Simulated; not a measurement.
AlSi2NH7 at 3 levels of theory: results, times and hardware

AlSi2NH7 has 11 atoms, and is taken here with a charge of +1 and with spin multiplicity 1. A run at the CCSD(T)/def2-SVP level (103 basis functions) finished in 2.6 s, on 2 threads of an Intel Xeon 6975P-C (Granite Rapids). Every run below took under ten seconds.

Neighbour distances include: Al–Si 2.45 to 2.61 Å, Si–N 1.74 Å, Al–N 1.76 Å, Si–H 1.48 to 1.59 Å. Single points, computed with an electronic-structure code. Each one ran with 2 threads of an Intel Xeon 6975P-C (Granite Rapids).

Method   Basis                       Energy (hartree)  Correlation energy (hartree)  HOMO–LUMO gap (eV)  Wall time  Notes
PBE0     def2-TZVPD (229 functions)  −879.77804        –                             6.59                5.1 s      also forces
MP2      def2-TZVPP (255 functions)  −878.68871        −0.51829                      –                   3.6 s      16 frozen orbitals
CCSD(T)  def2-SVP (103 functions)    −878.29868        −0.49172                      –                   2.6 s      16 frozen orbitals

No ratio to PBE0/def2-TZVPD is drawn for MP2/def2-TZVPP or CCSD(T)/def2-SVP, since the runs differ in settings.

The CCSD(T)/def2-SVP run was launched with:
    dft run input.yaml --threads 2 --pin off --max-ram 4350MiB --events-out events.jsonl --progress --plain --runs-dir runs

Each time is the wall time of a single run on a shared host, where other jobs can slow it. The times of the program are those of a development build of December 2026. Unless noted, its times include a search for a lower state from other starts. Results belong to these settings; their convergence is not shown here.
